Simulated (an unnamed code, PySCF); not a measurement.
# C4H5Cl3Si: results and run times by method

C4H5Cl3Si (SMILES C=C1[SiH2]C1C(Cl)(Cl)Cl) has 13 atoms, and is taken here as neutral and with spin multiplicity 1. A run at the CCSD(T)/def2-SVP level (153 basis functions) took 32 s in the unnamed code, on 4 threads of an Arm Neoverse V1.

Neighbour distances include: C–Cl 1.80 to 1.82 Å, Si–C 1.84 to 1.90 Å, C–C 1.33 to 1.52 Å, Si–H 1.48 Å. Single points, run with the unnamed code. Hardware for each run: 4 threads of an Arm Neoverse V1.

| Method | Basis | Energy (hartree) | Correlation energy (hartree) | Wall time | Notes |
| --- | --- | --- | --- | --- | --- |
| MP2 | def2-TZVPP (362 functions) | −1823.15391 | −1.34472 | 14 s | 24 frozen orbitals |
| CCSD(T) | def2-SVP (153 functions) | −1822.21603 | −1.15480 | 32 s | 24 frozen orbitals |

No ratio is drawn from the two times, since the runs differ in settings.

Another geometry was used too. Neighbour distances include: C–Cl 1.77 to 1.80 Å, Si–C 1.85 to 1.92 Å, C–C 1.31 to 1.51 Å, Si–H 1.45 Å. NMR calculation with field gradients, computed with PySCF 2.14.0 (with in-house routines). Settings: pcSseg-1 (189 functions); density fitting; PBE0. Result: mean C shielding 74.1 ppm, mean H shielding 26.90 ppm, HOMO–LUMO gap 6.62 eV.

Another geometry was used too. Neighbour distances include: C–Cl 1.77 to 1.80 Å, Si–C 1.86 to 1.92 Å, C–C 1.31 to 1.51 Å, Si–H 1.45 Å. Single point, computed with the unnamed code. Settings: def2-SVP (153 functions); no search from other starts. r²SCAN-D4 took 2.5 s on 4 threads of an Arm Neoverse V1. Result: energy −1824.59999 hartree.

The CCSD(T)/def2-SVP run was launched with `dft run input.yaml --threads 4 --pin off --max-ram 7830MiB --events-out events.jsonl --progress --plain --runs-dir runs`.

Times are wall-clock times, each measured once on a shared host, where other jobs can slow it. The times of the unnamed code are those of a development build of December 2026. Unless noted, its times include a search for a lower state from other starts. The results hold for the settings shown, and need not be converged.
